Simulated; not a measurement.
# Timings for Au5Sn: LDA, r²SCAN and more

The system is a crystal of composition Au5Sn. A relaxation of cell and atoms at the r²SCAN level (6 atoms, 12×12×12 k mesh) finished in 52 min, on 1 thread of an Intel Xeon at 2.5 GHz (Skylake/Cascade Lake).

Starting cell: 6 atoms, space group R32, edges of 5.610 Å, angles of 54°, 17.88 Å³ per atom. Relaxations of cell and atoms, run with an electronic-structure code. Settings: a 12×12×12 k mesh; no spin polarisation.
- LDA (plane waves to 420 eV with PAW): 10 min on 1 thread of an Intel Xeon Platinum 8124M (Skylake/Cascade Lake); relaxed volume 17.41 Å³/atom, no gap
- PBEsol (plane waves to 420 eV with PAW): 8.8 min on 1 thread of an Intel Xeon Platinum 8124M (Skylake/Cascade Lake); relaxed volume 17.88 Å³/atom, no gap
- r²SCAN (plane waves to 500 eV with PAW): 52 min on 1 thread of an Intel Xeon at 2.5 GHz (Skylake/Cascade Lake); relaxed volume 18.39 Å³/atom, no gap

No ratio to LDA is drawn for r²SCAN, since the runs differ in hardware and settings.

The r²SCAN run was launched with `dft run input.yaml --threads 1 --pin off --max-ram 2560MiB --backend cpu --events-out ev --progress --plain --runs-dir out`.

Times are wall-clock times, each measured once on a shared host, where other jobs can slow it. The program was a development build of December 2026, and later builds may differ in speed. The results hold for the settings shown, and need not be converged.
